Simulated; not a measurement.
How long does r²SCAN take for CH7OSiTe?

CH7OSiTe (SMILES C[TeH+][SiH2]O) has 11 atoms, and is taken here with a charge of +1 and with spin multiplicity 1. A run at the r²SCAN-D4/def2-SVP level (107 basis functions) took 3.9 s, on 2 threads of an Intel Xeon at 2.5 GHz (Skylake/Cascade Lake).

Neighbour distances include: Si–Te 2.62 Å, C–Te 2.15 Å, Si–O 1.60 Å, Te–H 1.63 Å. Single points, computed with an electronic-structure code. Each one ran with 2 threads of an Intel Xeon at 2.5 GHz (Skylake/Cascade Lake).

Method     Basis                     Energy (hartree)  Wall time  Notes
r²SCAN-D4  def2-SVP (107 functions)  −674.65211        3.9 s      no search from other starts; core potential
HF         STO-3G (53 functions)     −6947.90358       1.3 s

No cost ratio is given, since the runs differ in settings.

The r²SCAN-D4/def2-SVP run was launched with:
    dft run input.yaml --threads 2 --pin off --max-ram 4350MiB --events-out events.jsonl --progress --plain --runs-dir runs

Times are wall-clock times, each measured once on a shared host, where other jobs can slow it. The times of the program are those of a development build of December 2026. Unless noted, its times include a search for a lower state from other starts. The results hold for the settings shown, and need not be converged.
